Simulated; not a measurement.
# What PBE and CCSD(T) cost for Ge2O

Ge2O has 3 atoms, and is taken here with a charge of +1 and with spin multiplicity 2. A run at the CCSD(T)/def2-TZVPP level (127 basis functions) finished in 14 s, on 4 threads of an Arm Neoverse V2, building on an earlier run.

Neighbour distances: Ge–Ge 2.76 Å, Ge–O 1.79 Å. Single points, run with an electronic-structure code. Settings: unrestricted; no search from other starts; started from an earlier run. Each run used 4 threads of an Arm Neoverse V2.

| Method | Basis | Energy (hartree) | Correlation energy (hartree) | Wall time | Notes |
| --- | --- | --- | --- | --- | --- |
| PBE-D4 | def2-TZVP (127 functions) | −4228.31388 | – | 1.5 s | also forces |
| r²SCAN-D4 | def2-TZVP (127 functions) | −4228.94561 | – | 3.3 s |  |
| PBE0-D4 | def2-TZVP (127 functions) | −4228.40094 | – | 1.4 s |  |
| r²SCAN0-D4 | def2-TZVP (127 functions) | −4228.88792 | – | 3.8 s |  |
| PBE-QIDH | def2-TZVP (127 functions) | −4227.71635 | – | 2.8 s | 19 frozen orbitals |
| CCSD(T) | def2-TZVPP (127 functions) | −4226.07123 | −0.67278 | 14 s | 19 frozen orbitals |

No ratio to PBE-D4/def2-TZVP is drawn for the higher levels, since the runs differ in settings.

The CCSD(T)/def2-TZVPP run was launched with `dft run in.yaml --threads 4 --pin off --events-out ev --progress --plain --max-ram 3916MiB`.

Each time is the wall time of a single run on a host shared with other jobs, which makes it rough. The program was a development build of December 2026, and later builds may differ in speed. The results hold for the settings shown, and need not be converged.
